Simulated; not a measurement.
# How long does CCSD(T) take for C2H2N2Si?

C2H2N2Si (SMILES N#CC1=N[SiH2]1) has 7 atoms, and is taken here as neutral and with spin multiplicity 1. A run at the CCSD(T)/def2-SVP level (84 basis functions) took 2.8 s, on 2 threads of an Arm Neoverse V2. Every run below took under ten seconds.

Neighbour distances include: Si–N 1.82 Å, Si–C 1.80 Å, C–N 1.16 to 1.28 Å, C–C 1.42 Å. Single points, computed with an electronic-structure code. Hardware for each run: 2 threads of an Arm Neoverse V2.
- MP2 (def2-TZVPP, 194 functions; 9 frozen orbitals): 3.3 s; energy −475.52688 hartree, correlation energy −0.79514 hartree
- CCSD(T) (def2-SVP, 84 functions; 9 frozen orbitals): 2.8 s; energy −475.11713 hartree, correlation energy −0.70982 hartree

No cost ratio is given, since the runs differ in settings.

Another geometry was used too. Neighbour distances include: Si–N 1.78 Å, Si–C 1.86 Å, C–N 1.15 to 1.29 Å, C–C 1.37 Å. Single point, run with an electronic-structure code. Settings: def2-SVP (84 functions); no search from other starts. r²SCAN-D4 took 1.3 s on 2 threads of an Arm Neoverse V2. Result: energy −475.94972 hartree, HOMO–LUMO gap 2.80 eV.

The CCSD(T)/def2-SVP run was launched with `dft run input.yaml --threads 2 --pin off --max-ram 5220MiB --events-out events.jsonl --progress --plain --runs-dir runs`.

Times are wall-clock times, each measured once on a host shared with other jobs, which makes it rough. The times of the program are those of a development build of December 2026. Unless noted, its times include a search for a lower state from other starts. Results belong to these settings; their convergence is not shown here.
